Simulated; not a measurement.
# InBiO2: results and run times by method

The system is a crystal of composition InBiO2. A run at the r²SCAN level (8 atoms, 12×12×4 k mesh) took 21 s, on 1 thread of an Intel Xeon 6975P-C (Granite Rapids). Every run below took under a minute.

Cell: 8 atoms, space group P6_3/mmc, edges of 3.390, 3.390 and 13.962 Å, angles of 90°, 90° and 120°, 17.37 Å³ per atom. Single points with forces and stress, run with an electronic-structure code. Settings: no spin polarisation. Hardware for each run: 1 thread of an Intel Xeon 6975P-C (Granite Rapids).
- PBE (plane waves to 420 eV with PAW; 6×6×2 mesh): 3.0 s; no gap, pressure 0.6 GPa, largest force 0.006 eV/Å
- r²SCAN (plane waves to 500 eV with PAW; 12×12×4 mesh): 21 s; no gap, pressure −4.0 GPa, largest force 0.206 eV/Å

No ratio is drawn from the two times, since the runs differ in settings.

The r²SCAN run was launched with `dft run input.yaml --threads 1 --pin off --max-ram 2560MiB --backend cpu --events-out ev --progress --plain --runs-dir out`.

Each time is the wall time of a single run on a shared host, where other jobs can slow it. The program was a development build of December 2026, and later builds may differ in speed. The results hold for the settings shown, and need not be converged.
